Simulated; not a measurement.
# C6H10O2: results and run times by method

C6H10O2 has 18 atoms, and is taken here with a charge of +1 and with spin multiplicity 2. A run at the CCSD(T)/def2-TZVPP level (388 basis functions) took 4.9 min, on one NVIDIA H100 GPU and 2 threads of an AMD EPYC 7R13 (Zen 3). Every run below took under ten minutes.

Neighbour distances: C–O 1.21 to 1.43 Å, C–C 1.33 to 1.51 Å, C–H 1.08 to 1.09 Å. Single points, run with an electronic-structure code. Settings: unrestricted. Hardware for each run: one NVIDIA H100 GPU and 2 threads of an AMD EPYC 7R13 (Zen 3).

| Method | Basis | Energy (hartree) | Correlation energy (hartree) | Wall time | Notes |
| --- | --- | --- | --- | --- | --- |
| PBE-D4 | def2-TZVPP (388 functions) | −384.45507 | – | 26 s |  |
| r²SCAN-D4 | def2-TZVPP (388 functions) | −384.70037 | – | 30 s |  |
| B3LYP-D4 | def2-TZVPP (388 functions) | −384.93337 | – | 24 s |  |
| PBE0-D4 | def2-TZVPP (388 functions) | −384.46433 | – | 24 s |  |
| ωB97M-V | def2-TZVPP (388 functions) | −384.73555 | – | 25 s |  |
| B2PLYP | def2-TZVPP (388 functions) | −384.58042 | – | 28 s | 8 frozen orbitals |
| MP2 | def2-QZVPP (756 functions) | −384.09415 | −1.47898 | 24 s | 8 frozen orbitals |
| CCSD(T) | def2-TZVPP (388 functions) | −384.11165 | −1.51387 | 4.9 min | 8 frozen orbitals |

No ratio to PBE-D4/def2-TZVPP is drawn for the higher levels, because of different settings or searches for a lower state.

The CCSD(T)/def2-TZVPP run was launched with `dft run in.yaml --threads 2 --pin off --events-out ev --progress --plain --max-ram 32768MiB --backend cuda --devices 0, --max-vram 18GiB`.

Each time is the wall time of a single run on a host shared with other jobs, which makes it rough. Other jobs may have used the GPU too. The times of the program are those of a development build of December 2026. Unless noted, its times include a search for a lower state from other starts. The results hold for the settings shown, and need not be converged.
